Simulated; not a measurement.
# CH4SiSn: results and run times by method

CH4SiSn (SMILES [CH2]=[Sn]=[SiH2]) has 7 atoms, and is taken here as neutral and with spin multiplicity 1. A run at the r²SCAN-D4/def2-SVP level (78 basis functions) needed 3.6 s, on 1 thread of an Intel Xeon at 2.5 GHz (Skylake/Cascade Lake). Every run below took under ten seconds.

Neighbour distances: Sn–Si 2.52 Å, Sn–C 2.05 Å, Si–H 1.47 to 1.48 Å, C–H 1.08 Å. Single points, computed with an electronic-structure code. Each run used 1 thread of an Intel Xeon at 2.5 GHz (Skylake/Cascade Lake).
- r²SCAN-D4 (def2-SVP, 78 functions; no search from other starts; core potential): 3.6 s; energy −544.08758 hartree
- HF (STO-3G, 45 functions): 1.9 s; energy −6288.43283 hartree

No cost ratio is given, since the runs differ in settings.

The r²SCAN-D4/def2-SVP run was launched with `dft run input.yaml --threads 1 --pin off --max-ram 2610MiB --events-out events.jsonl --progress --plain --runs-dir runs`.

Times are wall-clock times, each measured once on a host shared with other jobs, which makes it rough. The program was a development build of December 2026, and later builds may differ in speed. Unless noted, its times include a search for a lower state from other starts. The results hold for the settings shown, and need not be converged.
